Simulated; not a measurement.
How long does r²SCAN take for La2Tl3Sn3?

The system is a periodic cell of composition La2Tl3Sn3. A run at the r²SCAN level (32 atoms, 3×2×3 shifted k mesh) finished in 24 s, on 8 threads of an Arm Neoverse V1.

Cell: 32 atoms, space group Pmmm, edges of 9.698, 9.869 and 10.772 Å, angles of 90°, 116.8° and 90°, 28.77 Å³ per atom. Single point with forces and stress, computed with an electronic-structure code. Settings: plane waves to 420 eV with PAW; a 3×2×3 shifted k mesh; no spin polarisation. PBE took 11 s on 8 threads of an Arm Neoverse V2. Result: no gap, pressure 0.1 GPa, largest force 0.117 eV/Å.

Another cell: 32 atoms, space group Pmmm, edges of 9.696, 9.784 and 10.715 Å, angles of 90°, 116.9° and 90°, 28.33 Å³ per atom. Single point with forces and stress, computed with an electronic-structure code. Settings: plane waves to 500 eV with PAW; a 3×2×3 shifted k mesh; no spin polarisation. r²SCAN took 24 s on 8 threads of an Arm Neoverse V1. Result: no gap, pressure 0.1 GPa, largest force 0.126 eV/Å.

The r²SCAN run was launched with:
    dft run input.yaml --threads 8 --pin off --max-ram 14336MiB --backend cpu --events-out ev --progress --plain --runs-dir out

Each time is the wall time of a single run on a shared host, where other jobs can slow it. The program was a development build of December 2026, and later builds may differ in speed. Results belong to these settings; their convergence is not shown here.
